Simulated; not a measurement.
# How long does CCSD(T) take for C7H9N?

C7H9N has 17 atoms, and is taken here with a charge of +1 and with spin multiplicity 2. A run at the CCSD(T)/def2-TZVPP level (374 basis functions) finished in 2.4 min, on one NVIDIA H100 GPU and 2 threads of an AMD EPYC 7R13 (Zen 3). Every run below took under five minutes.

Neighbour distances: C–N 1.33 Å, C–C 1.39 to 1.49 Å, C–H 1.08 to 1.09 Å. Single points, run with an electronic-structure code. Settings: unrestricted. Each run used one NVIDIA H100 GPU and 2 threads of an AMD EPYC 7R13 (Zen 3).

| Method | Basis | Energy (hartree) | Correlation energy (hartree) | Wall time | Notes |
| --- | --- | --- | --- | --- | --- |
| PBE-D4 | def2-TZVPP (374 functions) | −326.30087 | – | 12 s |  |
| r²SCAN-D4 | def2-TZVPP (374 functions) | −326.52188 | – | 18 s |  |
| B3LYP-D4 | def2-TZVPP (374 functions) | −326.73808 | – | 10 s |  |
| PBE0-D4 | def2-TZVPP (374 functions) | −326.32500 | – | 11 s |  |
| ωB97M-V | def2-TZVPP (374 functions) | −326.56230 | – | 10 s |  |
| B2PLYP | def2-TZVPP (374 functions) | −326.41319 | – | 12 s | 8 frozen orbitals |
| MP2 | def2-QZVPP (726 functions) | −325.96265 | −1.34567 | 24 s | 8 frozen orbitals |
| CCSD(T) | def2-TZVPP (374 functions) | −325.98687 | −1.38400 | 2.4 min | 8 frozen orbitals |

No ratio to PBE-D4/def2-TZVPP is drawn for the higher levels, because of different settings or searches for a lower state.

The CCSD(T)/def2-TZVPP run was launched with `dft run in.yaml --threads 2 --pin off --events-out ev --progress --plain --max-ram 32768MiB --backend cuda --devices 0, --max-vram 18GiB`.

Times are wall-clock times, each measured once on a shared host, where other jobs can slow it. Other jobs may have used the GPU too. The times of the program are those of a development build of December 2026. Unless noted, its times include a search for a lower state from other starts. The results hold for the settings shown, and need not be converged.
